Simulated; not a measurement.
# Ge3H2O7 at 3 levels of theory: results, times and hardware

Ge3H2O7 has 12 atoms, and is taken here with a charge of −1 and with spin multiplicity 2. A run at the PBE0-D4/def2-TZVP level (373 basis functions) took 1.8 min, on 4 threads of an Intel Xeon at 2.5 GHz. Every run below took under five minutes.

Neighbour distances include: Ge–Ge 2.81 to 2.99 Å, Ge–O 1.63 to 2.26 Å, O–O 1.47 Å, Ge–H 1.51 Å. Single points, run with an electronic-structure code. Settings: def2-TZVP (373 functions); unrestricted; no search from other starts. Each run used 4 threads of an Intel Xeon at 2.5 GHz.

| Method | Energy (hartree) | Wall time | Notes |
| --- | --- | --- | --- |
| LDA | −6746.02413 | 17 s | started from an earlier run |
| PBE-D4 | −6757.70065 | 29 s | started from an earlier run |
| PBE0-D4 | −6757.80728 | 1.8 min |  |

No ratio to PBE-D4 is drawn for PBE0-D4, since the runs differ in settings. The highest filled level lies above zero in at least one run, where the extra charge is then held only by the finite basis.

The PBE0-D4 run was launched with `dft run in.yaml --threads 4 --pin off --events-out ev --progress --plain --max-ram 6963MiB`.

Times are wall-clock times, each measured once on a shared host, where other jobs can slow it. The program was a development build of December 2026, and later builds may differ in speed. Results belong to these settings; their convergence is not shown here.
